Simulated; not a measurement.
# Timings for BeGaH3SO: r²SCAN, CCSD(T) and more

BeGaH3SO has 7 atoms, and is taken here as neutral and with spin multiplicity 1. A run at the CCSD(T)/def2-TZVP level (153 basis functions) needed 42 s, on 2 threads of an Arm Neoverse V1. Every run below took under a minute.

Neighbour distances include: Ga–S 2.16 Å, Ga–O 1.96 Å, Be–Ga 2.66 Å, Be–S 2.12 Å. Single points, run with an electronic-structure code. Each run used 2 threads of an Arm Neoverse V1.

| Method | Basis | Energy (hartree) | Correlation energy (hartree) | HOMO–LUMO gap (eV) | Dipole (D) | Wall time | Notes |
| --- | --- | --- | --- | --- | --- | --- | --- |
| PBE0 | def2-TZVPD (189 functions) | −2414.48871 | – | 5.77 | 5.21 | 6.9 s | also forces |
| CCSD(T) | def2-TZVP (153 functions) | −2412.95987 | −0.76039 | – | – | 42 s | 15 frozen orbitals |

No cost ratio is given, since the runs differ in settings.

Another geometry was used too. Neighbour distances include: Ga–S 2.15 Å, Ga–O 1.92 Å, Be–Ga 2.52 Å, Be–S 2.05 Å. Single point, computed with an electronic-structure code. Settings: def2-SVP (88 functions); no search from other starts. r²SCAN-D4 took 1.8 s on 2 threads of an Arm Neoverse V1. Result: energy −2414.41273 hartree.

The CCSD(T)/def2-TZVP run was launched with `dft run input.yaml --threads 2 --pin off --max-ram 4350MiB --events-out events.jsonl --progress --plain --runs-dir runs`.

Each time is the wall time of a single run on a shared host, where other jobs can slow it. The times of the program are those of a development build of December 2026. Unless noted, its times include a search for a lower state from other starts. Results belong to these settings; their convergence is not shown here.
